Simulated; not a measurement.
# What r²SCAN and CCSD(T) cost for AlGeNH5OF

AlGeNH5OF has 10 atoms, and is taken here as neutral and with spin multiplicity 1. A run at the CCSD(T)/def2-SVP level (117 basis functions) finished in 19 s, on 2 threads of an Arm Neoverse V1. Every run below took under a minute.

Neighbour distances include: Al–Ge 2.73 Å, Ge–O 1.76 Å, Ge–N 1.96 Å, Al–F 1.69 Å. Single points, run with an electronic-structure code. Each run used 2 threads of an Arm Neoverse V1.
- PBE0 (def2-TZVPD, 259 functions; also forces): 14 s; energy −2551.93868 hartree, HOMO–LUMO gap 7.23 eV, dipole 5.86 D
- MP2 (def2-TZVPP, 253 functions; 17 frozen orbitals): 8.1 s; energy −2550.29716 hartree, correlation energy −1.04624 hartree
- CCSD(T) (def2-SVP, 117 functions; 17 frozen orbitals): 19 s; energy −2549.49585 hartree, correlation energy −0.88854 hartree

No ratio to PBE0/def2-TZVPD is drawn for MP2/def2-TZVPP or CCSD(T)/def2-SVP, since the runs differ in settings.

Another geometry was used too. Neighbour distances include: Al–Ge 2.68 Å, Ge–O 1.71 Å, Ge–N 1.90 Å, Al–F 1.65 Å. Single point, computed with an electronic-structure code. Settings: def2-SVP (117 functions); no search from other starts. r²SCAN-D4 took 2.7 s on 2 threads of an Arm Neoverse V1. Result: energy −2551.77470 hartree.

The CCSD(T)/def2-SVP run was launched with `dft run input.yaml --threads 2 --pin off --max-ram 4350MiB --events-out events.jsonl --progress --plain --runs-dir runs`.

Times are wall-clock times, each measured once on a host shared with other jobs, which makes it rough. The times of the program are those of a development build of December 2026. Unless noted, its times include a search for a lower state from other starts. Results belong to these settings; their convergence is not shown here.
